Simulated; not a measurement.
# The cost of calculations on GeH4Se

GeH4Se has 6 atoms, and is taken here with a charge of +1 and with spin multiplicity 2. A run at the CCSD(T)/def2-TZVPP level (152 basis functions) needed 2.2 min, on 4 threads of an Arm Neoverse N1. Every run below took under five minutes.

Neighbour distances: Ge–Se 2.36 Å, Se–H 1.47 Å, Ge–H 1.53 to 1.54 Å. Single points, computed with an electronic-structure code. Settings: unrestricted. Hardware for each run: 4 threads of an Arm Neoverse N1.

| Method | Basis | Energy (hartree) | Correlation energy (hartree) | Wall time | Notes |
| --- | --- | --- | --- | --- | --- |
| PBE-D4 | def2-TZVPP (152 functions) | −4479.95870 | – | 3.6 s |  |
| r²SCAN-D4 | def2-TZVPP (152 functions) | −4480.61727 | – | 7.0 s |  |
| B3LYP-D4 | def2-TZVPP (152 functions) | −4480.72985 | – | 3.9 s |  |
| PBE0-D4 | def2-TZVPP (152 functions) | −4480.09170 | – | 3.9 s |  |
| ωB97M-V | def2-TZVPP (152 functions) | −4480.36974 | – | 14 s |  |
| B2PLYP | def2-TZVPP (152 functions) | −4479.88410 | – | 6.0 s | 18 frozen orbitals |
| MP2 | def2-QZVPP (298 functions) | −4478.41276 | −1.06731 | 19 s | 18 frozen orbitals |
| CCSD(T) | def2-TZVPP (152 functions) | −4477.80234 | −0.54737 | 2.2 min | 18 frozen orbitals |

No ratio to PBE-D4/def2-TZVPP is drawn for the higher levels, because of different settings or searches for a lower state.

The CCSD(T)/def2-TZVPP run was launched with `dft run in.yaml --threads 4 --pin off --events-out ev --progress --plain --max-ram 10444MiB`.

Each time is the wall time of a single run on a shared host, where other jobs can slow it. The program was a development build of December 2026, and later builds may differ in speed. Unless noted, its times include a search for a lower state from other starts. The results hold for the settings shown, and need not be converged.
